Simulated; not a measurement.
# CH6AlGaSi at 2 levels of theory: results, times and hardware

CH6AlGaSi has 10 atoms, and is taken here as neutral and with spin multiplicity 1. A run at the r²SCAN-D4/def2-SVP level (112 basis functions) needed 2.8 s, on 2 threads of an Arm Neoverse V1. Every run below took under ten seconds.

Neighbour distances include: Al–Si 2.40 Å, Si–C 2.05 Å, Al–C 1.98 Å, Si–H 1.50 Å. No bond of normal length joins CH5AlSi, Ga and H, which come within 1.98 Å. Single points, run with an electronic-structure code. Each run used 2 threads of an Arm Neoverse V1.
- r²SCAN-D4 (def2-SVP, 112 functions; no search from other starts): 2.8 s; energy −2497.83251 hartree
- HF (STO-3G, 47 functions): 2.2 s; energy −2466.12019 hartree

No ratio is drawn from the two times, since the runs differ in settings.

The r²SCAN-D4/def2-SVP run was launched with `dft run input.yaml --threads 2 --pin off --max-ram 4350MiB --events-out events.jsonl --progress --plain --runs-dir runs`.

Each time is the wall time of a single run on a host shared with other jobs, which makes it rough. The times of the program are those of a development build of December 2026. Unless noted, its times include a search for a lower state from other starts. The results hold for the settings shown, and need not be converged.
